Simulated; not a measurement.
# The cost of calculations on CH9AsBN

CH9AsBN has 13 atoms, and is taken here as neutral and with spin multiplicity 1. A run at the CCSD(T)/def2-TZVPP level (267 basis functions) took 1.8 min, on 8 threads of an Arm Neoverse V2.

Neighbour distances include: B–As 2.07 Å, C–N 1.47 Å, B–N 1.62 Å, As–H 1.53 Å. The geometry need not be a minimum. Single points, run with an electronic-structure code. Hardware for each run: 8 threads of an Arm Neoverse V2.

| Method | Basis | Energy (hartree) | Correlation energy (hartree) | HOMO–LUMO gap (eV) | Wall time | Notes |
| --- | --- | --- | --- | --- | --- | --- |
| LDA | def2-TZVPP (267 functions) | −2354.59867 | – | – | 0.80 s |  |
| PBE-D4 | def2-TZVPP (267 functions) | −2358.54400 | – | – | 1.1 s |  |
| B97M-V | def2-TZVPP (267 functions) | −2358.64018 | – | – | 5.5 s |  |
| r²SCAN-D4 | def2-TZVPP (267 functions) | −2358.96670 | – | – | 2.3 s |  |
| HF | STO-3G (42 functions) | −2330.05152 | – | – | 0.15 s |  |
| B3LYP-D4 | def2-TZVPP (267 functions) | −2359.12379 | – | – | 1.6 s |  |
| PBE0-D4 | def2-TZVPP (267 functions) | −2358.63371 | – | 6.26 | 1.6 s |  |
| ωB97M-V | def2-TZVPP (267 functions) | −2358.84514 | – | – | 4.6 s |  |
| PBE-QIDH | def2-TZVPP (267 functions) | −2358.28968 | – | – | 3.1 s | 12 frozen orbitals |
| MP2 | def2-QZVPP (530 functions) | −2357.66231 | −1.12565 | – | 15 s | 12 frozen orbitals |
| RPA@PBE | def2-TZVPP (267 functions) | −2357.78181 | −1.34896 | – | 3.0 s | 12 frozen orbitals |
| CCSD(T) | def2-TZVPP (267 functions) | −2357.37245 | −0.88714 | – | 1.8 min | 12 frozen orbitals |

At the same numerical settings on the same kind of machine, PBE-QIDH/def2-TZVPP took about 2.7 times as long as PBE-D4/def2-TZVPP, RPA@PBE/def2-TZVPP about 2.6 times and CCSD(T)/def2-TZVPP about 96 times. No ratio to PBE-D4/def2-TZVPP is drawn for MP2/def2-QZVPP, since the runs differ in settings.

The CCSD(T)/def2-TZVPP run was launched with `dft run in.yaml --threads 8 --pin off --events-out ev --progress --plain --max-ram 19148MiB`.

Each time is the wall time of a single run on a host shared with other jobs, which makes it rough. The times of the program are those of a development build of December 2026. Unless noted, its times include a search for a lower state from other starts. The results hold for the settings shown, and need not be converged.
